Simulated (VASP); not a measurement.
# Ta3N4H: results and run times by method

The system is a slab of composition Ta3N4H. A run at the r²SCAN+U level (8 atoms, 12×12×1 k mesh) finished in 17 min in VASP, with 4 MPI ranks on an AMD EPYC 7R13 (Zen 3).

Cell: 8 atoms, edges of 2.936, 2.936 and 27.212 Å, angles of 90°, 90° and 120°. Single point with forces and stress, computed with VASP 6.6.1. Settings: plane waves to 580 eV with PAW (H, N, Ta_pv); a 12×12×1 k mesh; no spin polarisation. r²SCAN+U (U = 1 eV on Ta) took 17 min with 4 MPI ranks on an AMD EPYC 7R13 (Zen 3). Result: no gap, largest force 0.569 eV/Å.

The forces show that the atoms are well away from equilibrium. The time of r²SCAN+U includes a first step with PBE, which took 4.6 min. A busy host probably lengthened the run of r²SCAN+U.

Another structure of this composition: 8 atoms, edges of 2.885, 2.936 and 25.933 Å, angles of 90°. Single point with forces and stress, run with VASP 6.6.1. Settings: plane waves to 520 eV with PAW (H, N, Ta_pv); a 10×10×1 k mesh; no spin polarisation. LDA took 15 min with 1 MPI rank on an AMD EPYC 7R13 (Zen 3). Result: no gap, largest force 3.402 eV/Å.

The forces show that the atoms are well away from equilibrium. A busy host probably lengthened the run of LDA.

Each step of the r²SCAN+U run was launched with `mpirun -np 4 vasp_std > vasp.out`.

Each time is the wall time of a single run on a host shared with other jobs, which makes it rough. The results hold for the settings shown, and need not be converged.
